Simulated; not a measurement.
WSi48C47: results and run times by method

The system is a supercell of composition WSi48C47 with a charge of +1 per cell. A run at the HSE06 level (96 atoms, 1×1×1 shifted k mesh) finished in 46 s, on one NVIDIA GB300 GPU and 8 threads of an Arm Neoverse V2. Every run below took under a minute.

Cell: 96 atoms, edges of 9.234, 10.663 and 10.076 Å, angles of 90°, 10.33 Å³ per atom. Single point with forces, populations and analysis of states, computed with an electronic-structure code. Settings: plane waves to 420 eV with PAW; a 1×1×1 shifted k mesh; spin-polarised; symmetry off. HSE06 took 46 s on one NVIDIA GB300 GPU and 8 threads of an Arm Neoverse V2. Result: largest force 0.642 eV/Å.

At one k point in this cell, the results of HSE06 may be off. The forces show that the atoms are well away from equilibrium.

Starting cell: 96 atoms, edges of 9.234, 10.663 and 10.076 Å, angles of 90°, 10.33 Å³ per atom. Its atoms' positions may differ from those above. Relaxation of the atoms, computed with an electronic-structure code. Further output: populations. Settings: plane waves to 420 eV with PAW; a 1×1×1 shifted k mesh; spin-polarised; symmetry off. PBEsol took 30 s on one NVIDIA GB300 GPU and 8 threads of an Arm Neoverse V2. Result: gap 0.42 eV, net moment 1.00 μB.

The HSE06 run was launched with:
    dft run in.yaml --threads 8 --pin off --max-ram 118750MiB --runs-dir r --events-out ev --progress --plain --backend cuda --devices 0,

Each time is the wall time of a single run on a shared host, where other jobs can slow it. Other jobs may have used the GPU too. The program was a development build of December 2026, and later builds may differ in speed. With spin, its times can include a search for a lower state. Gaps lie between the cell's highest filled and lowest empty level on the k mesh. Results belong to these settings; their convergence is not shown here.
